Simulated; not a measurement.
# Timings for C4H6BFO2: HF and r²SCAN

C4H6BFO2 (SMILES C[BH-]1OC(F)=CC=[O+]1) has 14 atoms, and is taken here as neutral and with spin multiplicity 1. A run at the r²SCAN-D4/def2-SVP level (142 basis functions) needed 2.0 s, on 4 threads of an Arm Neoverse V1. Every run below took under ten seconds.

Neighbour distances include: C–F 1.34 Å, C–O 1.24 to 1.26 Å, B–O 1.54 to 1.59 Å, C–C 1.39 Å. Single points, run with an electronic-structure code. Hardware for each run: 4 threads of an Arm Neoverse V1.
- r²SCAN-D4 (def2-SVP, 142 functions; no search from other starts): 2.0 s; energy −430.68226 hartree
- HF (STO-3G, 46 functions): 0.20 s; energy −423.26748 hartree

No cost ratio is given, since the runs differ in settings.

The r²SCAN-D4/def2-SVP run was launched with `dft run input.yaml --threads 4 --pin off --max-ram 7830MiB --events-out events.jsonl --progress --plain --runs-dir runs`.

Each time is the wall time of a single run on a host shared with other jobs, which makes it rough. The times of the program are those of a development build of December 2026. Unless noted, its times include a search for a lower state from other starts. The results hold for the settings shown, and need not be converged.
